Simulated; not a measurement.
# CH5BFLiSi at 2 levels of theory: results, times and hardware

CH5BFLiSi has 10 atoms, and is taken here as neutral and with spin multiplicity 1. A run at the r²SCAN-D4/def2-SVP level (94 basis functions) needed 3.3 s, on 2 threads of an Intel Xeon at 2.5 GHz (Skylake/Cascade Lake).

Neighbour distances include: Si–F 1.62 Å, B–Si 1.92 Å, B–C 1.38 Å, Li–C 2.28 Å. Single points, run with an electronic-structure code. Each one ran with 2 threads of an Intel Xeon at 2.5 GHz (Skylake/Cascade Lake).

| Method | Basis | Energy (hartree) | Wall time | Notes |
| --- | --- | --- | --- | --- |
| r²SCAN-D4 | def2-SVP (94 functions) | −462.40431 | 3.3 s | no search from other starts |
| HF | STO-3G (34 functions) | −455.57600 | 0.37 s |  |

No cost ratio is given, since the runs differ in settings.

The r²SCAN-D4/def2-SVP run was launched with `dft run input.yaml --threads 2 --pin off --max-ram 4350MiB --events-out events.jsonl --progress --plain --runs-dir runs`.

Each time is the wall time of a single run on a host shared with other jobs, which makes it rough. The program was a development build of December 2026, and later builds may differ in speed. Unless noted, its times include a search for a lower state from other starts. Results belong to these settings; their convergence is not shown here.
